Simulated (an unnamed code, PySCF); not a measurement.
# What CCSD(T) cost for C4H5FO3

C4H5FO3 (SMILES O=C1OCC(F)CO1) has 13 atoms, and is taken here as neutral and with spin multiplicity 1. A run at the CCSD(T)/def2-SVP level (137 basis functions) took 33 s in the unnamed code, on 4 threads of an Arm Neoverse V1.

Neighbour distances: C–F 1.37 Å, C–O 1.19 to 1.42 Å, C–C 1.53 Å, C–H 1.09 to 1.10 Å. TDDFT calculations with polarisability, computed with PySCF 2.14.0 (with in-house routines). Settings: def2-SVPD (212 functions); density fitting. Hardware for each run: 1 thread of an Arm Neoverse V1.
- KT2 (3 singlets; Tamm–Dancoff): lowest singlet excitation 6.29 eV, HOMO–LUMO gap 6.26 eV
- PBE0 (6 singlets and 2 triplets): lowest singlet excitation 6.83 eV, HOMO–LUMO gap 8.82 eV

Another geometry was used too. Neighbour distances: C–F 1.38 Å, C–O 1.19 to 1.43 Å, C–C 1.51 Å, C–H 1.10 to 1.11 Å. Single points, computed with the unnamed code. Each run used 4 threads of an Arm Neoverse V1.
- MP2 (def2-TZVPP, 318 functions; 8 frozen orbitals): 7.8 s; energy −480.18881 hartree, correlation energy −1.57916 hartree
- CCSD(T) (def2-SVP, 137 functions; 8 frozen orbitals): 33 s; energy −479.36484 hartree, correlation energy −1.32772 hartree

No ratio is drawn from the two times, since the runs differ in settings.

Another geometry was used too. Neighbour distances: C–F 1.38 Å, C–O 1.19 to 1.42 Å, C–C 1.52 Å, C–H 1.09 to 1.10 Å. Single point, run with the unnamed code. Settings: def2-SVP (137 functions); no search from other starts. r²SCAN-D4 took 1.8 s on 4 threads of an Arm Neoverse V1. Result: energy −480.34312 hartree.

The CCSD(T)/def2-SVP run was launched with `dft run input.yaml --threads 4 --pin off --max-ram 7830MiB --events-out events.jsonl --progress --plain --runs-dir runs`.

Each time is the wall time of a single run on a shared host, where other jobs can slow it. The unnamed code was a development build of December 2026, and later builds may differ in speed. Unless noted, its times include a search for a lower state from other starts. The results hold for the settings shown, and need not be converged.
